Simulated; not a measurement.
# The cost of calculations on Sr5O6

Sr5O6 has 11 atoms, and is taken here with a charge of +1 and with spin multiplicity 2. A run at the PBE0-D4/def2-TZVP level (351 basis functions) needed 3.6 min, on 4 threads of an Arm Neoverse V1. Every run below took under five minutes.

Neighbour distances: Sr–Sr 3.37 to 4.42 Å, Sr–O 2.11 to 2.66 Å, O–O 1.50 Å. Single points, run with an electronic-structure code. Settings: def2-TZVP (351 functions); unrestricted; no search from other starts; core potential. Hardware for each run: 4 threads of an Arm Neoverse V1.

| Method | Energy (hartree) | Wall time | Notes |
| --- | --- | --- | --- |
| PBE-D4 | −604.93925 | 39 s | started from an earlier run |
| r²SCAN-D4 | −605.24571 | 2.2 min | started from an earlier run |
| PBE0-D4 | −604.83003 | 3.6 min |  |

No ratio to PBE-D4 is drawn for r²SCAN-D4 or PBE0-D4, because of different settings or a start from an earlier run.

The PBE0-D4 run was launched with `dft run in.yaml --threads 4 --pin off --events-out ev --progress --plain --max-ram 6963MiB`.

Each time is the wall time of a single run on a host shared with other jobs, which makes it rough. The program was a development build of December 2026, and later builds may differ in speed. The results hold for the settings shown, and need not be converged.
